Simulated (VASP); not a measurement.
# Timings for Na3HSe: PBE, r²SCAN and more

The system is a crystal of composition Na3HSe. A relaxation of cell and atoms at the r²SCAN level (5 atoms, 6×6×6 k mesh) needed 7.9 min in VASP, with 1 MPI rank on a virtual AMD Turin. Every run below took under ten minutes.

Starting cell: 5 atoms, space group Pm-3m, edges of 4.550 Å, angles of 90°, 18.84 Å³ per atom. Relaxations of cell and atoms, computed with VASP 6.6.1. Settings: plane waves to 600 eV with PAW (H, Na_pv, Se); a 6×6×6 k mesh; no spin polarisation.
- PBE-D3(BJ): 1.7 min with 1 MPI rank on an Intel Xeon Platinum 8259CL (Cascade Lake); relaxed volume 17.47 Å³/atom, gap 3.06 eV
- PBEsol: 1.7 min with 1 MPI rank on an Intel Xeon Platinum 8259CL (Cascade Lake); relaxed volume 18.20 Å³/atom, gap 2.81 eV
- r²SCAN: 7.9 min with 1 MPI rank on a virtual AMD Turin; relaxed volume 18.06 Å³/atom, gap 3.65 eV

No ratio to PBE-D3(BJ) is drawn for r²SCAN, since the runs differ in hardware. The cell relaxes to 18.06 Å³ per atom with r²SCAN, against 17.47 with PBE-D3(BJ). The time of r²SCAN includes a first step with PBE, which took 28 s. A busy host probably lengthened the run of r²SCAN.

Each step of the r²SCAN run was launched with `mpirun -np 1 vasp_std > vasp.out`.

Times are wall-clock times, each measured once on a host shared with other jobs, which makes it rough. Gaps are read on the k mesh, which can miss the band edges. The results hold for the settings shown, and need not be converged.
